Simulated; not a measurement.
# How long does CCSD(T) take for C2H6OSn?

C2H6OSn (SMILES C[O][Sn][CH3]) has 10 atoms, and is taken here as neutral and with spin multiplicity 1. A run at the CCSD(T)/def2-QZVPP level (433 basis functions) took 28 s, on one NVIDIA H100 GPU and 2 threads of an AMD EPYC 7R13 (Zen 3).

Neighbour distances: Sn–O 1.98 Å, Sn–C 2.20 Å, C–O 1.40 Å, C–H 1.09 to 1.10 Å. Single points, computed with an electronic-structure code. Settings: core potential.

| Method | Basis | Energy (hartree) | Correlation energy (hartree) | HOMO–LUMO gap (eV) | Dipole (D) | Wall time | Hardware | Notes |
| --- | --- | --- | --- | --- | --- | --- | --- | --- |
| LDA | def2-TZVPP (227 functions) | −367.77733 | – | 2.57 | – | 2.9 s | 2 threads, AMD EPYC 7R13 (Zen 3) |  |
| BLYP-D4 | def2-TZVPP (227 functions) | −369.32789 | – | 2.54 | – | 3.6 s | 2 threads, AMD EPYC 7R13 (Zen 3) |  |
| B97M-V | def2-TZVPP (227 functions) | −369.39171 | – | 2.82 | – | 13 s | 2 threads, AMD EPYC 7R13 (Zen 3) |  |
| r²SCAN-D4 | def2-TZVPP (227 functions) | −369.40852 | – | 2.95 | 1.31 | 7.0 s | 2 threads, AMD EPYC 7R13 (Zen 3) | also forces |
| HSE06-D4 | def2-TZVPP (227 functions) | −369.23359 | – | 3.58 | – | 4.5 s | 2 threads, AMD EPYC 7R13 (Zen 3) |  |
| PBE0-D4 | def2-TZVPP (227 functions) | −369.24399 | – | 4.33 | – | 5.5 s | 2 threads, AMD EPYC 7R13 (Zen 3) |  |
| r²SCANh-D4 | def2-TZVPP (227 functions) | −369.38788 | – | 3.59 | – | 6.5 s | 2 threads, AMD EPYC 7R13 (Zen 3) |  |
| B2PLYP | def2-TZVPP (227 functions) | −369.08247 | – | – | – | 8.0 s | 2 threads, AMD EPYC 7R13 (Zen 3) | 7 frozen orbitals |
| RPA@PBE | def2-TZVPP (227 functions) | −368.85813 | −1.41044 | – | – | 10 s | 2 threads, AMD EPYC 7R13 (Zen 3) | 7 frozen orbitals |
| CCSD(T) | def2-TZVPP (227 functions) | −368.46620 | −0.96233 | – | – | 4.1 s | 1 × NVIDIA H100 + 2 threads, AMD EPYC 7R13 (Zen 3) | 7 frozen orbitals |
| CCSD(T) | def2-QZVPP (433 functions) | −368.70247 | −1.18882 | – | – | 28 s | 1 × NVIDIA H100 + 2 threads, AMD EPYC 7R13 (Zen 3) | 7 frozen orbitals |

No ratio to LDA/def2-TZVPP is drawn for the higher levels, because of different hardware or settings or possibly different loads on the hosts. A busy host probably lengthened the run of LDA/def2-TZVPP.

The CCSD(T)/def2-QZVPP run was launched with `dft run in.yaml --threads 2 --pin off --events-out ev --progress --plain --max-ram 22528MiB --backend cuda --devices 0, --max-vram 18GiB`.

Times are wall-clock times, each measured once on a shared host, where other jobs can slow it. Other jobs may have used the GPU too. The program was a development build of December 2026, and later builds may differ in speed. Unless noted, its times include a search for a lower state from other starts. Results belong to these settings; their convergence is not shown here.
